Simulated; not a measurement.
# Ba2RuO3: results and run times by method

The system is a crystal of composition Ba2RuO3. A run at the r²SCAN level (12 atoms, 8×8×2 k mesh) finished in 2.3 min, on 1 thread of an AMD EPYC 9R45 (Zen 5). Every run below took under five minutes.

Starting cell: 12 atoms, space group P4/nmm, edges of 4.050, 4.050 and 13.300 Å, angles of 90°, 18.18 Å³ per atom. Relaxation of cell and atoms, run with an electronic-structure code. Further output: populations. Settings: plane waves to 420 eV with PAW; a 4×4×2 k mesh; spin-polarised. PBE took 2.8 min on 1 thread of an AMD EPYC 9R45 (Zen 5). Result: relaxed volume 20.27 Å³/atom, no gap, net moment 2.87 μB.

Another cell: 12 atoms, space group P4/nmm, edges of 4.050, 4.050 and 14.893 Å, angles of 90°, 20.36 Å³ per atom. Single point with forces, stress and populations, run with an electronic-structure code. Settings: plane waves to 500 eV with PAW; an 8×8×2 k mesh; spin-polarised. r²SCAN took 2.3 min on 1 thread of an AMD EPYC 9R45 (Zen 5). Result: no gap, pressure −1.4 GPa, largest force 0.275 eV/Å, net moment 4.01 μB.

The r²SCAN run was launched with `dft run input.yaml --threads 1 --pin off --max-ram 2560MiB --backend cpu --events-out ev --progress --plain --runs-dir out`.

Times are wall-clock times, each measured once on a host shared with other jobs, which makes it rough. The program was a development build of December 2026, and later builds may differ in speed. With spin, its times can include a search for a lower state. Some runs may not have reached the lowest state. The results hold for the settings shown, and need not be converged.
